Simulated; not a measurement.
# Si2HOF3 at 2 levels of theory: results, times and hardware

Si2HOF3 (SMILES O=[Si](F)[SiH](F)F) has 7 atoms, and is taken here as neutral and with spin multiplicity 1. A run at the r²SCAN-D4/def2-SVP level (97 basis functions) took 2.8 s, on 1 thread of an Intel Xeon at 2.7 GHz. Every run below took under ten seconds.

Neighbour distances: Si–Si 2.27 Å, Si–F 1.60 to 1.61 Å, Si–O 1.50 Å, Si–H 1.45 Å. Single points, computed with an electronic-structure code. Each one ran with 1 thread of an Intel Xeon at 2.7 GHz.

| Method | Basis | Energy (hartree) | HOMO–LUMO gap (eV) | Wall time | Notes |
| --- | --- | --- | --- | --- | --- |
| r²SCAN-D4 | def2-SVP (97 functions) | −953.81240 | 4.31 | 2.8 s | no search from other starts |
| HF | STO-3G (39 functions) | −939.73261 | – | 0.43 s |  |

No ratio is drawn from the two times, since the runs differ in settings.

The r²SCAN-D4/def2-SVP run was launched with `dft run input.yaml --threads 1 --pin off --max-ram 2610MiB --events-out events.jsonl --progress --plain --runs-dir runs`.

Times are wall-clock times, each measured once on a host shared with other jobs, which makes it rough. The times of the program are those of a development build of December 2026. Unless noted, its times include a search for a lower state from other starts. Results belong to these settings; their convergence is not shown here.
